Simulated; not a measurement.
# BSi2H5F: results and run times by method

BSi2H5F has 9 atoms, and is taken here with a charge of +1 and with spin multiplicity 1. A run at the CCSD(T)/def2-SVP level (89 basis functions) needed 6.0 s, on 1 thread of an Intel Xeon Platinum 8488C (Sapphire Rapids). Every run below took under ten seconds.

Neighbour distances include: Si–Si 2.73 Å, Si–F 1.78 to 1.94 Å, B–Si 1.90 to 2.01 Å, Si–H 1.48 Å. Single points, computed with an electronic-structure code. Each run used 1 thread of an Intel Xeon Platinum 8488C (Sapphire Rapids).

| Method | Basis | Energy (hartree) | Correlation energy (hartree) | HOMO–LUMO gap (eV) | Wall time | Notes |
| --- | --- | --- | --- | --- | --- | --- |
| PBE0 | def2-TZVPD (208 functions) | −706.08227 | – | 5.76 | 8.1 s | also forces |
| MP2 | def2-TZVPP (216 functions) | −705.27723 | −0.58917 | – | 6.0 s | 12 frozen orbitals |
| CCSD(T) | def2-SVP (89 functions) | −704.85287 | −0.52576 | – | 6.0 s | 12 frozen orbitals |

No ratio to PBE0/def2-TZVPD is drawn for MP2/def2-TZVPP or CCSD(T)/def2-SVP, since the runs differ in settings.

The CCSD(T)/def2-SVP run was launched with `dft run input.yaml --threads 1 --pin off --max-ram 2610MiB --events-out events.jsonl --progress --plain --runs-dir runs`.

Each time is the wall time of a single run on a shared host, where other jobs can slow it. The program was a development build of December 2026, and later builds may differ in speed. Unless noted, its times include a search for a lower state from other starts. Results belong to these settings; their convergence is not shown here.
